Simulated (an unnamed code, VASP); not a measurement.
Timings for Ca3AsN: PBE, r²SCAN and more

The system is a crystal of composition Ca3AsN. A run at the r²SCAN level (5 atoms, 6×6×6 k mesh) finished in the unnamed code, building on an earlier run.

Cell: 5 atoms, space group Pm-3m, edges of 4.751 Å, angles of 90°, 21.45 Å³ per atom. Single points, computed with VASP 6.6.1. Settings: plane waves to 600 eV with PAW (As, Ca_sv, N); no spin polarisation.

Method  k mesh  Gap (eV)  Pressure (GPa)  Wall time  Hardware                                                 Notes
LDA     6×6×6   0.63      −3.9            48 s       1 MPI rank, Intel Xeon Platinum 8488C (Sapphire Rapids)
PBE     4×4×4   0.70      0.8             45 s       1 MPI rank, AMD EPYC 7R13 (Zen 3)                        also fields on a grid

No ratio is drawn from the two times, since the runs differ in hardware and settings. A busy host probably lengthened the run of PBE.

Another cell: 5 atoms, space group Pm-3m, edges of 4.730 Å, angles of 90°, 21.16 Å³ per atom. Single point with forces, stress, bands on a path, DOS, Bader charges, populations and fields on a grid, run with the unnamed code. Settings: plane waves to 500 eV with PAW; a 6×6×6 k mesh; no spin polarisation; started from an earlier run. r²SCAN result: gap 1.07 eV, pressure 0.4 GPa.

The r²SCAN run was launched with:
    dft run input.yaml --threads 1 --pin off --max-ram 2560MiB --backend cpu --events-out ev --progress --plain --runs-dir out

Each time is the wall time of a single run on a host shared with other jobs, which makes it rough. The unnamed code was a development build of December 2026. Gaps are read on the k mesh, which can miss the band edges. The results hold for the settings shown, and need not be converged.
